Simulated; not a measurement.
# Cs8Ca7GaF24 at 2 levels of theory: results, times and hardware

The system is a supercell of composition Cs8Ca7GaF24. A run at the HSE06 level (40 atoms, 1×1×1 shifted k mesh) needed 4.9 min, on 7 threads of an Arm Neoverse V2.

Cell: 40 atoms, edges of 8.989 Å, angles of 90°, 18.16 Å³ per atom. Single point with forces, populations and analysis of states, computed with an electronic-structure code. Settings: plane waves to 420 eV with PAW; a 1×1×1 shifted k mesh; spin-polarised; symmetry off. HSE06 took 4.9 min on 7 threads of an Arm Neoverse V2. Result: gap 1.91 eV, largest force 0.073 eV/Å, net moment 1.00 μB.

Starting cell: 40 atoms, edges of 8.989 Å, angles of 90°, 18.16 Å³ per atom. Its atoms' positions may differ from those above. Relaxation of the atoms, run with an electronic-structure code. Further output: populations. Settings: plane waves to 420 eV with PAW; a 1×1×1 shifted k mesh; spin-polarised; symmetry off. PBEsol took 34 s on 7 threads of an Arm Neoverse V2. Result: gap 0.56 eV, net moment 1.00 μB.

The HSE06 run was launched with `dft run in.yaml --threads 7 --pin off --max-ram 13300MiB --runs-dir r --events-out ev --progress --plain`.

Each time is the wall time of a single run on a host shared with other jobs, which makes it rough. The program was a development build of December 2026, and later builds may differ in speed. With spin, its times can include a search for a lower state. Gaps lie between the cell's highest filled and lowest empty level on the k mesh. The 1×1×1 mesh is coarse, and a denser one would cost more. The results hold for the settings shown, and need not be converged.
